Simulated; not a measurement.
# The cost of calculations on CHAlFSi

CHAlFSi (SMILES [F][AlH][C]#[Si-]) has 5 atoms, and is taken here with a charge of −1 and with spin multiplicity 1. A run at the CCSD(T)/def2-SVPD level (99 basis functions) needed 5.4 s, on 1 thread of an Intel Xeon 6975P-C (Granite Rapids). Every run below took under ten seconds.

Neighbour distances: Al–F 1.73 Å, Si–C 1.67 Å, Al–C 1.84 Å, Al–H 1.60 Å. Single points, computed with an electronic-structure code. Hardware for each run: 1 thread of an Intel Xeon 6975P-C (Granite Rapids).
- PBE0 (def2-TZVPD, 172 functions; also forces): 3.6 s; energy −670.21812 hartree, HOMO–LUMO gap 4.27 eV
- MP2 (def2-TZVPPD, 190 functions; 12 frozen orbitals): 4.5 s; energy −669.45015 hartree, correlation energy −0.60786 hartree
- CCSD(T) (def2-SVPD, 99 functions; 12 frozen orbitals): 5.4 s; energy −669.04173 hartree, correlation energy −0.54367 hartree

No ratio to PBE0/def2-TZVPD is drawn for MP2/def2-TZVPPD or CCSD(T)/def2-SVPD, since the runs differ in settings.

The CCSD(T)/def2-SVPD run was launched with `dft run input.yaml --threads 1 --pin off --max-ram 2610MiB --events-out events.jsonl --progress --plain --runs-dir runs`.

Times are wall-clock times, each measured once on a shared host, where other jobs can slow it. The program was a development build of December 2026, and later builds may differ in speed. Unless noted, its times include a search for a lower state from other starts. Results belong to these settings; their convergence is not shown here.
